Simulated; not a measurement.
How long does r²SCAN take for C3H7NO?

C3H7NO (SMILES CCNC=O) has 12 atoms, and is taken here as neutral and with spin multiplicity 3, which need not be its ground state. A run at the r²SCAN-D4/def2-SVP level (105 basis functions) finished in 1.4 s, on 4 threads of an AMD EPYC 7R43 (Zen 3). Every run below took under ten seconds.

Neighbour distances include: C–O 1.21 Å, C–N 1.34 to 1.45 Å, C–C 1.52 Å, N–H 1.01 Å. Single point, run with an electronic-structure code. Settings: def2-SVP (105 functions); unrestricted; no search from other starts. r²SCAN-D4 took 1.4 s on 4 threads of an AMD EPYC 7R43 (Zen 3). Result: energy −247.99797 hartree.

Another geometry was used too. Neighbour distances include: C–O 1.21 Å, C–N 1.35 to 1.45 Å, C–C 1.52 Å, N–H 1.01 Å. Single point, run with an electronic-structure code. Settings: def2-mTZVP (121 functions); unrestricted. BLYP-D3(BJ) took 4.2 s on 4 threads of an Arm Neoverse V2. Result: energy −248.33263 hartree.

The r²SCAN-D4/def2-SVP run was launched with:
    dft run input.yaml --threads 4 --pin off --max-ram 8700MiB --events-out events.jsonl --progress --plain --runs-dir runs

Times are wall-clock times, each measured once on a host shared with other jobs, which makes it rough. The times of the program are those of a development build of December 2026. Unless noted, its times include a search for a lower state from other starts. The results hold for the settings shown, and need not be converged.
